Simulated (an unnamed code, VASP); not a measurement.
# Ni18 at 2 levels of theory: results, times and hardware

The system is an interface cell of composition Ni18. A relaxation of the atoms and part of the cell at the r²SCAN+rVV10 level (18 atoms, 9×9×4 k mesh) took 8.5 min in the unnamed code, on one NVIDIA H100 GPU and 2 threads of an AMD EPYC 7R13 (Zen 3).

Starting cell: 18 atoms, edges of 3.468, 4.247 and 15.989 Å, angles of 90°, 90° and 114.1°. Relaxation of the atoms and part of the cell, run with the unnamed code. Further output: populations. Settings: plane waves to 500 eV with PAW (an earlier set); a 9×9×4 k mesh; spin-polarised. r²SCAN+rVV10 took 8.5 min on one NVIDIA H100 GPU and 2 threads of an AMD EPYC 7R13 (Zen 3). Result: no gap, net moment 13.24 μB.

Another structure of this composition: 18 atoms, edges of 3.519, 5.564 and 11.614 Å, angles of 90°. Single point with forces, stress and populations, computed with VASP 6.6.1. Settings: plane waves to 520 eV with PAW (Ni); a 7×4×4 k mesh; spin-polarised; PBE. Result: no gap, largest force 0.027 eV/Å, net moment 12.14 μB.

Each time is the wall time of a single run on a host shared with other jobs, which makes it rough. Other jobs may have used the GPU too. The times of the unnamed code are those of a development build of December 2026. With spin, its times can include a search for a lower state. Some runs may not have reached the lowest state. Results belong to these settings; their convergence is not shown here.
